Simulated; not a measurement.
# What PBE and r²SCAN cost for Tl4PbN2

The system is a crystal of composition Tl4PbN2. A run at the r²SCAN level (7 atoms, 6×6×6 k mesh) finished in 46 s, on 1 thread of an Intel Xeon Platinum 8488C (Sapphire Rapids).

Starting cell: 7 atoms, space group P4/mmm, edges of 6.717, 6.717 and 4.341 Å, angles of 90°, 27.98 Å³ per atom. Relaxation of cell and atoms, run with an electronic-structure code. Settings: plane waves to 420 eV with PAW; a 2×2×3 k mesh; no spin polarisation. PBE took 54 s on 1 thread of an Intel Xeon Platinum 8488C (Sapphire Rapids). Result: relaxed volume 44.89 Å³/atom, no gap.

Another cell: 7 atoms, space group P4/mmm, edges of 7.150, 7.150 and 6.063 Å, angles of 90°, 44.28 Å³ per atom. Single point with forces and stress, computed with an electronic-structure code. Settings: plane waves to 500 eV with PAW; a 6×6×6 k mesh; no spin polarisation. r²SCAN took 46 s on 1 thread of an Intel Xeon Platinum 8488C (Sapphire Rapids). Result: no gap, pressure −0.9 GPa, largest force 0.549 eV/Å.

The forces show that the atoms are well away from equilibrium.

The r²SCAN run was launched with `dft run input.yaml --threads 1 --pin off --max-ram 2560MiB --backend cpu --events-out ev --progress --plain --runs-dir out`.

Each time is the wall time of a single run on a host shared with other jobs, which makes it rough. The times of the program are those of a development build of December 2026. The 2×2×3 mesh is coarse, and a denser one would cost more. The results hold for the settings shown, and need not be converged.
